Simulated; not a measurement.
# MgAu: results and run times by method

The system is a crystal of composition MgAu. A relaxation of cell and atoms at the r²SCAN level (4 atoms, 6×6×4 k mesh) needed 98 s, on 1 thread of a virtual AMD Turin (Zen 5). Every run below took under five minutes.

Starting cell: 4 atoms, space group P6_3mc, edges of 3.742, 3.742 and 5.993 Å, angles of 90°, 90° and 120°, 18.17 Å³ per atom. Relaxations of cell and atoms, run with an electronic-structure code. Settings: a 6×6×4 k mesh; no spin polarisation.

| Method | Basis | Relaxed volume (Å³/atom) | Gap (eV) | Wall time | Hardware |
| --- | --- | --- | --- | --- | --- |
| PBE | PAW, 420 eV | 25.44 | none | 68 s | 1 thread, Intel Xeon Platinum 8375C (Ice Lake) |
| r²SCAN | PAW, 500 eV | 24.65 | none | 98 s | 1 thread, virtual AMD Turin (Zen 5) |

No ratio is drawn from the two times, since the runs differ in hardware and settings.

The r²SCAN run was launched with `dft run input.yaml --threads 1 --pin off --max-ram 3072MiB --backend cpu --events-out ev --progress --plain --runs-dir out`.

Each time is the wall time of a single run on a shared host, where other jobs can slow it. The times of the program are those of a development build of December 2026. Results belong to these settings; their convergence is not shown here.
